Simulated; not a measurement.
# Timings for C6H3NO: r²SCAN, CCSD(T) and more

C6H3NO (SMILES C=C1C(=O)C=C1C#N) has 11 atoms, and is taken here as neutral and with spin multiplicity 1. A run at the CCSD(T)/def2-SVP level (127 basis functions) finished in 34 s, on 2 threads of an Intel Xeon at 2.7 GHz. Every run below took under a minute.

Neighbour distances: C–O 1.20 Å, C–N 1.16 Å, C–C 1.33 to 1.53 Å, C–H 1.09 Å. Single points, run with an electronic-structure code. Hardware for each run: 2 threads of an Intel Xeon at 2.7 GHz.
- MP2 (def2-TZVPP, 290 functions; 8 frozen orbitals): 17 s; energy −359.63179 hartree, correlation energy −1.32337 hartree
- CCSD(T) (def2-SVP, 127 functions; 8 frozen orbitals): 34 s; energy −359.06560 hartree, correlation energy −1.16874 hartree

No ratio is drawn from the two times, since the runs differ in settings.

Another geometry was used too. Neighbour distances: C–O 1.19 Å, C–N 1.15 Å, C–C 1.32 to 1.51 Å, C–H 1.07 to 1.08 Å. Single point, computed with an electronic-structure code. Settings: def2-SVP (127 functions); no search from other starts. r²SCAN-D4 took 1.9 s on 2 threads of an Intel Xeon at 2.7 GHz. Result: energy −359.84468 hartree.

The CCSD(T)/def2-SVP run was launched with `dft run input.yaml --threads 2 --pin off --max-ram 4350MiB --events-out events.jsonl --progress --plain --runs-dir runs`.

Each time is the wall time of a single run on a shared host, where other jobs can slow it. The program was a development build of December 2026, and later builds may differ in speed. Unless noted, its times include a search for a lower state from other starts. The results hold for the settings shown, and need not be converged.
